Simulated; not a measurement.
# Timings for C4H2F3NS: r²SCAN, CCSD(T) and more

C4H2F3NS (SMILES FC(F)(F)c1nccs1) has 11 atoms, and is taken here as neutral and with spin multiplicity 1. A run at the CCSD(T)/def2-SVP level (140 basis functions) needed 90 s, on 2 threads of an Arm Neoverse V1. Every run below took under five minutes.

Neighbour distances include: C–S 1.73 to 1.75 Å, C–F 1.34 to 1.35 Å, C–N 1.30 to 1.37 Å, C–C 1.37 to 1.51 Å. Single points, run with an electronic-structure code. Each run used 2 threads of an Arm Neoverse V1.
- MP2 (def2-TZVPP, 318 functions; 13 frozen orbitals): 24 s; energy −904.87829 hartree, correlation energy −1.73711 hartree
- CCSD(T) (def2-SVP, 140 functions; 13 frozen orbitals): 90 s; energy −903.82505 hartree, correlation energy −1.43435 hartree

No ratio is drawn from the two times, since the runs differ in settings.

Another geometry was used too. Neighbour distances include: C–S 1.71 to 1.74 Å, C–F 1.33 to 1.35 Å, C–N 1.29 to 1.35 Å, C–C 1.36 to 1.49 Å. Single point, computed with an electronic-structure code. Settings: def2-SVP (140 functions); no search from other starts. r²SCAN-D4 took 4.2 s on 2 threads of an Arm Neoverse V1. Result: energy −905.32732 hartree, HOMO–LUMO gap 4.68 eV.

The CCSD(T)/def2-SVP run was launched with `dft run input.yaml --threads 2 --pin off --max-ram 5220MiB --events-out events.jsonl --progress --plain --runs-dir runs`.

Times are wall-clock times, each measured once on a host shared with other jobs, which makes it rough. The times of the program are those of a development build of December 2026. Unless noted, its times include a search for a lower state from other starts. Results belong to these settings; their convergence is not shown here.
